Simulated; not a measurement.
How long does CCSD(T) take for SiS2?

SiS2 has 3 atoms, and is taken here as neutral and with spin multiplicity 1. A run at the CCSD(T)/def2-TZVPP level (126 basis functions) needed 1.9 s, on 4 threads of an Arm Neoverse V1, building on an earlier run. Every run below took under ten seconds.

Neighbour distances: S–S 2.17 Å, Si–S 2.13 Å. Single points, run with an electronic-structure code. Settings: no search from other starts; started from an earlier run. Hardware for each run: 4 threads of an Arm Neoverse V1.

Method      Basis                       Energy (hartree)  Correlation energy (hartree)  HOMO–LUMO gap (eV)  Dipole (D)  Wall time  Notes
LDA         def2-TZVP (111 functions)   −1082.05265       –                             1.97                –           0.40 s
PBE-D4      def2-TZVP (111 functions)   −1085.45382       –                             2.02                1.35        0.70 s     also forces
r²SCAN-D4   def2-TZVP (111 functions)   −1085.84631       –                             2.32                –           1.6 s
PBE0-D4     def2-TZVP (111 functions)   −1085.53349       –                             3.89                –           0.70 s
r²SCANh-D4  def2-TZVP (111 functions)   −1085.83923       –                             3.02                –           1.8 s
CCSD(T)     def2-TZVPP (126 functions)  −1084.53256       −0.49585                      –                   –           1.9 s      15 frozen orbitals

No ratio to PBE-D4/def2-TZVP is drawn for the higher levels, since the runs differ in settings.

The CCSD(T)/def2-TZVPP run was launched with:
    dft run in.yaml --threads 4 --pin off --events-out ev --progress --plain --max-ram 3916MiB

Times are wall-clock times, each measured once on a shared host, where other jobs can slow it. The program was a development build of December 2026, and later builds may differ in speed. The results hold for the settings shown, and need not be converged.
